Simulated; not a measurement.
# Timings for LuIn3: PBEsol and r²SCAN

The system is a periodic cell of composition LuIn3. A run at the r²SCAN level (32 atoms, 2×2×2 shifted k mesh) needed 3.9 s, on 8 threads of an Intel Xeon 6975P-C (Granite Rapids). Every run below took under a minute.

Cell: 32 atoms, space group Pm-3m, edges of 9.047 Å, angles of 90°, 23.14 Å³ per atom. Single point with forces, stress and fields on a grid, computed with an electronic-structure code. Settings: plane waves to 420 eV with PAW; a 3×3×3 k mesh; no spin polarisation. PBEsol took 16 s on 8 threads of an Arm Neoverse V2. Result: no gap, pressure −0.2 GPa.

Another cell: 32 atoms, space group Pm-3m, edges of 9.120 Å, angles of 90°, 23.71 Å³ per atom. Single point with forces and stress, run with an electronic-structure code. Settings: plane waves to 500 eV with PAW; a 2×2×2 shifted k mesh; no spin polarisation. r²SCAN took 3.9 s on 8 threads of an Intel Xeon 6975P-C (Granite Rapids). Result: no gap, pressure −0.5 GPa.

The r²SCAN run was launched with `dft run input.yaml --threads 8 --pin off --max-ram 14336MiB --backend cpu --events-out ev --progress --plain --runs-dir out`.

Times are wall-clock times, each measured once on a shared host, where other jobs can slow it. The times of the program are those of a development build of December 2026. The results hold for the settings shown, and need not be converged.
